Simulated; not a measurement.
# What PBE and PBE0 cost for AlSiH4O

AlSiH4O (SMILES [O][SiH2][AlH2]) has 7 atoms, and is taken here as neutral and with spin multiplicity 2. A geometry optimisation at the PBE0-D4/def2-TZVP level (129 basis functions) needed 2.7 min, on 2 threads of an Arm Neoverse V2. Every run below took under five minutes.

Neighbour distances at the start: Al–Si 2.54 Å, Si–O 1.52 Å, Si–H 1.49 to 1.52 Å, Al–H 1.56 to 1.57 Å. Geometry optimisations, computed with an electronic-structure code. Settings: unrestricted. Hardware for each run: 2 threads of an Arm Neoverse V2.
- PBE-D4 (def2-SVP, 70 functions): 28 s; energy −608.96473 hartree, dipole 0.27 D
- PBE0-D4 (def2-TZVP, 129 functions): 2.7 min; energy −609.30701 hartree, dipole 0.67 D

No cost ratio is given, since the runs differ in settings.

The PBE0-D4/def2-TZVP run was launched with `dft run in.yaml --threads 2 --pin off --events-out ev --progress --plain --max-ram 4352MiB`.

Times are wall-clock times, each measured once on a host shared with other jobs, which makes it rough. The program was a development build of December 2026, and later builds may differ in speed. Unless noted, its times include a search for a lower state from other starts. The results hold for the settings shown, and need not be converged.
